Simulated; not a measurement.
# Ta23HO60 at 3 levels of theory: results, times and hardware

The system is a supercell of composition Ta23HO60 with a charge of −3 per cell. A run at the HSE06 level (84 atoms, 1×1×1 k mesh) needed 6.0 min, on 8 threads of an Intel Xeon 6975P-C (Granite Rapids), building on an earlier run.

Cell: 84 atoms, edges of 13.272, 13.272 and 10.709 Å, angles of 90°, 90° and 50.9°, 17.42 Å³ per atom. Single points with forces, run with an electronic-structure code. Settings: a 1×1×1 k mesh; spin-polarised; total moment held. Hardware for each run: 8 threads of an Intel Xeon 6975P-C (Granite Rapids).
- PBEsol (plane waves to 420 eV with PAW (an earlier set); started from an earlier run): 7.8 s; gap 0.65 eV, largest force 0.029 eV/Å, net moment 1.00 μB
- r²SCAN (plane waves to 500 eV with PAW (an earlier set)): 36 s; gap 1.09 eV, largest force 0.671 eV/Å, net moment 1.00 μB
- HSE06 (plane waves to 420 eV with PAW (an earlier set); started from an earlier run; also populations, field gradients and analysis of states): 6.0 min; gap 2.08 eV, largest force 0.939 eV/Å, net moment 1.00 μB

No ratio to PBEsol is drawn for r²SCAN or HSE06, since the runs differ in settings. The gap is 1.43 eV wider with HSE06 than with PBEsol.

The HSE06 run was launched with `dft run input.yaml --threads 8 --pin off --max-ram 19783MiB --backend cpu --events-out ev --progress --plain --runs-dir out`.

Each time is the wall time of a single run on a shared host, where other jobs can slow it. The program was a development build of December 2026, and later builds may differ in speed. With spin, its times can include a search for a lower state. Gaps lie between the cell's highest filled and lowest empty level on the k mesh. Results belong to these settings; their convergence is not shown here.
